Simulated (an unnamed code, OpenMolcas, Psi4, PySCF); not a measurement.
# C3H2F4 at 14 levels of theory: results, times and hardware

C3H2F4 (SMILES C=C(F)C(F)(F)F) has 9 atoms, and is taken here as neutral and with spin multiplicity 1.

Neighbour distances: C–F 1.33 to 1.34 Å, C–C 1.32 to 1.51 Å, C–H 1.08 Å. Single points, run with the unnamed code. Settings: def2-SVP (108 functions). Each one ran with 1 thread of an Arm Neoverse V2.

| Method | Energy (hartree) | Correlation energy (hartree) | HOMO–LUMO gap (eV) | Wall time | Notes |
| --- | --- | --- | --- | --- | --- |
| BLYP | −514.39661 | – | 5.56 | 7.8 s |  |
| PBE | −513.96325 | – | 5.58 | 8.4 s |  |
| r²SCAN | −514.24368 | – | 6.05 | 15 s |  |
| HF | −512.09404 | – | 15.00 | 4.2 s |  |
| B3LYP | −514.47417 | – | 7.45 | 9.9 s |  |
| ωB97M-V | −514.33733 | – | 12.52 | 92 s |  |
| ωB97X | −514.36259 | – | 12.67 | 34 s |  |
| B2PLYP | −514.05859 | – | – | 16 s | 7 frozen orbitals |
| MP2 | −513.21107 | −1.11703 | – | 5.4 s | 7 frozen orbitals |
| CCSD(T) | −513.26847 | −1.17443 | – | 1.7 min | 7 frozen orbitals |

At the same numerical settings on the same kind of machine, ωB97M-V took about 11 times as long as PBE, B2PLYP about 1.9 times and MP2 about 0.64 times. A ratio under one can come from fewer iterations or a quieter host. No ratio to PBE is drawn for CCSD(T), since the runs differ in settings. MP2 gives 95 % of the correlation energy of CCSD(T).

The geometry is the same as above. Single points, run with OpenMolcas 26.06. Settings: def2-SVP (108 functions). Hardware for each run: 1 thread of an AMD EPYC 7R43 (Zen 3).

| Method | Energy (hartree) | Correlation energy (hartree) | HOMO–LUMO gap (eV) | Dipole (D) | Notes |
| --- | --- | --- | --- | --- | --- |
| PBE | −513.96325 | – | 5.58 | 1.69 | also forces |
| r²SCAN | −514.24368 | – | 6.05 | 1.89 | also forces |
| HF | −512.09404 | – | 15.00 | 2.56 | also forces |
| PBE0 | −513.96847 | – | 7.94 | 2.00 | also forces |
| B2PLYP | −514.05859 | – | – | – | 7 frozen orbitals |
| MP2 | −513.21107 | −1.11703 | – | – | 7 frozen orbitals |

At the same numerical settings on the same kind of machine, PBE0 took about as long as PBE. No ratio to PBE is drawn for r²SCAN, B2PLYP or MP2, because of different settings or possibly different loads on the hosts.

Another geometry was used too. Neighbour distances: C–F 1.33 Å, C–C 1.32 to 1.51 Å, C–H 1.09 Å. NMR calculations, run with PySCF 2.14.0 (with in-house routines). Settings: pcSseg-2 (280 functions); density fitting. Hardware for each run: 1 thread of an Arm Neoverse V2.

| Method | Mean C shielding (ppm) | Mean H shielding (ppm) | HOMO–LUMO gap (eV) |
| --- | --- | --- | --- |
| PBE | 45.4 | 26.03 | 5.42 |
| CAM-B3LYP | 46.6 | 25.94 | 10.27 |

At the same numerical settings on the same kind of machine, CAM-B3LYP took about as long as PBE.

Neighbour distances: C–F 1.33 to 1.34 Å, C–C 1.32 to 1.51 Å, C–H 1.08 Å. Single points, computed with Psi4 1.11. Settings: def2-SVP (108 functions).

| Method | Energy (hartree) | Correlation energy (hartree) | HOMO–LUMO gap (eV) | Dipole (D) | Hardware | Notes |
| --- | --- | --- | --- | --- | --- | --- |
| BP86 | −514.47253 | – | 5.58 | 1.72 | 1 thread, Intel Xeon Platinum 8259CL (Cascade Lake) | density fitting |
| HF | −512.09404 | – | 15.00 | 2.56 | 1 thread, Intel Xeon Platinum 8375C (Ice Lake) | also forces |
| TPSSh-D3(BJ) | −514.47552 | – | 6.72 | 1.92 | 1 thread, Intel Xeon 6975P-C (Granite Rapids) | density fitting |
| MP2 | −513.21107 | −1.11703 | – | – | 1 thread, Intel Xeon Platinum 8375C (Ice Lake) | 7 frozen orbitals |

No ratio to BP86 is drawn for TPSSh-D3(BJ) or MP2, since the runs differ in hardware and settings.

The MP2/def2-SVP (Psi4) run was launched with `python job.py`.

Times are wall-clock times, each measured once on a shared host, where other jobs can slow it. The times of the unnamed code are those of a development build of December 2026. Unless noted, its times include a search for a lower state from other starts. The results hold for the settings shown, and need not be converged.
